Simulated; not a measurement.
# C2H8InN: results and run times by method

C2H8InN has 12 atoms, and is taken here with a charge of −1 and with spin multiplicity 2. A run at the PBE0-D3(BJ)/def2-TZVP level (191 basis functions) finished in 7.0 s, on 4 threads of an Arm Neoverse V2.

Neighbour distances: In–N 2.03 Å, In–C 2.16 Å, N–H 1.02 Å, C–H 1.10 Å. Single points, run with an electronic-structure code. Settings: unrestricted. Each one ran with 4 threads of an Arm Neoverse V2.
- HF (STO-3G, 50 functions): 0.75 s; energy −5815.88239 hartree
- PBE0-D3(BJ) (def2-TZVP, 191 functions; no search from other starts; density fitting; core potential; also forces): 7.0 s; energy −325.77111 hartree

No cost ratio is given, since the runs differ in settings.

The PBE0-D3(BJ)/def2-TZVP run was launched with `dft run in.yaml --threads 4 --pin off --events-out ev --progress --plain --max-ram 3916MiB`.

Each time is the wall time of a single run on a shared host, where other jobs can slow it. The times of the program are those of a development build of December 2026. Unless noted, its times include a search for a lower state from other starts. Results belong to these settings; their convergence is not shown here.
